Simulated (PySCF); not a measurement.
# What PBE and B3LYP cost for C5H6BrNO

C5H6BrNO (SMILES OCn1ccc(Br)c1) has 14 atoms, and is taken here as neutral and with spin multiplicity 1. An NMR calculation at the B3LYP/pcSseg-1 level (190 basis functions) took 46 s in PySCF, on 1 thread of an Arm Neoverse N1.

Neighbour distances include: C–Br 1.89 Å, C–O 1.39 Å, C–N 1.36 to 1.44 Å, C–C 1.37 to 1.41 Å. NMR calculation, run with PySCF 2.14.0 (with in-house routines). Settings: pcSseg-1 (190 functions); density fitting; continuum solvent, water. B3LYP took 46 s on 1 thread of an Arm Neoverse N1. Result: mean C shielding 68.3 ppm, mean H shielding 26.11 ppm, HOMO–LUMO gap 6.45 eV.

Another geometry was used too. Neighbour distances include: C–Br 1.89 Å, C–O 1.40 Å, C–N 1.37 to 1.45 Å, C–C 1.37 to 1.41 Å. NMR calculation, computed with PySCF 2.14.0 (with in-house routines). Settings: pcSseg-1 (190 functions); density fitting; continuum solvent, dichloromethane. PBE took 37 s on 1 thread of an Arm Neoverse N1. Result: mean C shielding 70.2 ppm, mean H shielding 25.93 ppm, HOMO–LUMO gap 4.72 eV.

Each time is the wall time of a single run on a host shared with other jobs, which makes it rough. The results hold for the settings shown, and need not be converged.
